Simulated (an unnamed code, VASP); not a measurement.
# The cost of calculations on Ba2PN3

The system is a crystal of composition Ba2PN3. A relaxation of cell and atoms at the r²SCAN+rVV10 level (6 atoms, 8×8×8 k mesh) finished in 5.1 min in the unnamed code, on 2 threads of an Arm Neoverse V2.

Starting cell: 6 atoms, space group Immm, edges of 6.842 Å, angles of 145.1°, 146.9° and 48.9°, 16.64 Å³ per atom. Relaxation of cell and atoms, computed with the unnamed code. Settings: plane waves to 500 eV with PAW; an 8×8×8 k mesh; no spin polarisation. r²SCAN+rVV10 took 5.1 min on 2 threads of an Arm Neoverse V2. Result: relaxed volume 17.27 Å³/atom, no gap.

The cell is the same as at the start above. Single point with forces and stress, run with VASP 6.6.1. Settings: plane waves to 600 eV with PAW (Ba_sv, N, P); an 8×8×8 k mesh; no spin polarisation; PBEsol. Result: no gap, pressure 1.7 GPa, largest force 0.087 eV/Å.

The r²SCAN+rVV10 run was launched with `dft run input.yaml --threads 2 --pin off --max-ram 2211MiB --backend cpu --events-out ev --progress --plain --runs-dir out`.

Each time is the wall time of a single run on a shared host, where other jobs can slow it. The times of the unnamed code are those of a development build of December 2026. Results belong to these settings; their convergence is not shown here.
